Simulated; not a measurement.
# Si3H7SF: results and run times by method

Si3H7SF (SMILES F[Si]([SiH3])([SiH3])S) has 12 atoms, and is taken here as neutral and with spin multiplicity 1. A run at the CCSD(T)/def2-SVP level (121 basis functions) needed 21 s, on 2 threads of an Intel Xeon at 2.5 GHz (Skylake/Cascade Lake). Every run below took under a minute.

Neighbour distances include: Si–S 2.14 Å, Si–Si 2.34 Å, Si–F 1.64 Å, S–H 1.35 Å. Single points, computed with an electronic-structure code. Each run used 2 threads of an Intel Xeon at 2.5 GHz (Skylake/Cascade Lake).

| Method | Basis | Energy (hartree) | Correlation energy (hartree) | Wall time | Notes |
| --- | --- | --- | --- | --- | --- |
| MP2 | def2-TZVPP (297 functions) | −1368.82259 | −0.80057 | 24 s | 21 frozen orbitals |
| CCSD(T) | def2-SVP (121 functions) | −1368.14389 | −0.70499 | 21 s | 21 frozen orbitals |

No ratio is drawn from the two times, since the runs differ in settings.

Another geometry was used too. Neighbour distances include: Si–S 2.20 Å, Si–Si 2.32 to 2.33 Å, Si–F 1.64 Å, S–H 1.32 Å. Single point, run with an electronic-structure code. Settings: def2-SVP (121 functions); no search from other starts. r²SCAN-D4 took 7.0 s on 2 threads of an Intel Xeon at 2.5 GHz (Skylake/Cascade Lake). Result: energy −1370.16383 hartree, HOMO–LUMO gap 4.45 eV.

The CCSD(T)/def2-SVP run was launched with `dft run input.yaml --threads 2 --pin off --max-ram 5220MiB --events-out events.jsonl --progress --plain --runs-dir runs`.

Times are wall-clock times, each measured once on a host shared with other jobs, which makes it rough. The program was a development build of December 2026, and later builds may differ in speed. Unless noted, its times include a search for a lower state from other starts. Results belong to these settings; their convergence is not shown here.
